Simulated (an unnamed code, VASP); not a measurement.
# What PBE and HSE06 cost for Al4SbP3

The system is a crystal of composition Al4SbP3. A run at the HSE06 level (8 atoms, 4×2×4 k mesh) took 47 s in the unnamed code, on 4 threads of an Intel Xeon 6975P-C (Granite Rapids).

Cell: 8 atoms, space group Pmm2, edges of 3.992, 8.000 and 5.635 Å, angles of 90°, 22.49 Å³ per atom. Single points with forces, stress and bands on a path, run with the unnamed code. Settings: no spin polarisation. Each run used 4 threads of an Intel Xeon 6975P-C (Granite Rapids).

| Method | Basis | k mesh | Gap (eV) | Pressure (GPa) | Largest force (eV/Å) | Wall time | Notes |
| --- | --- | --- | --- | --- | --- | --- | --- |
| PBE | PAW, 420 eV | 6×4×4 | 0.53 | 1.3 | 0.079 | 5.3 s |  |
| r²SCAN | PAW, 500 eV | 6×4×4 | 0.80 | 0.0 | 0.002 | 5.6 s | also fields on a grid |
| HSE06 | PAW, 420 eV | 4×2×4 | 1.10 | −0.1 | 0.025 | 47 s | also fields on a grid |
| PBE0 | PAW, 420 eV | 4×2×4 | 1.76 | −0.2 | 0.025 | 45 s |  |

No ratio to PBE is drawn for r²SCAN, HSE06 or PBE0, since the runs differ in settings.

Starting cell: 8 atoms, space group Pmm2, edges of 4.015, 8.045 and 5.667 Å, angles of 90°, 22.88 Å³ per atom. Relaxation of cell and atoms, run with VASP 6.6.1. Settings: plane waves to 550 eV with PAW (Al, P, Sb); a 6×4×4 k mesh; no spin polarisation; r²SCAN with 1 MPI rank on an AMD EPYC (Zen 5). Result: relaxed volume 22.46 Å³/atom, gap 0.76 eV.

The HSE06 run was launched with `dft run input.yaml --threads 4 --pin off --max-ram 6451MiB --backend cpu --events-out ev --progress --plain --runs-dir out`.

Each time is the wall time of a single run on a shared host, where other jobs can slow it. The times of the unnamed code are those of a development build of December 2026. Gaps are read on the k mesh, which can miss the band edges. The results hold for the settings shown, and need not be converged.
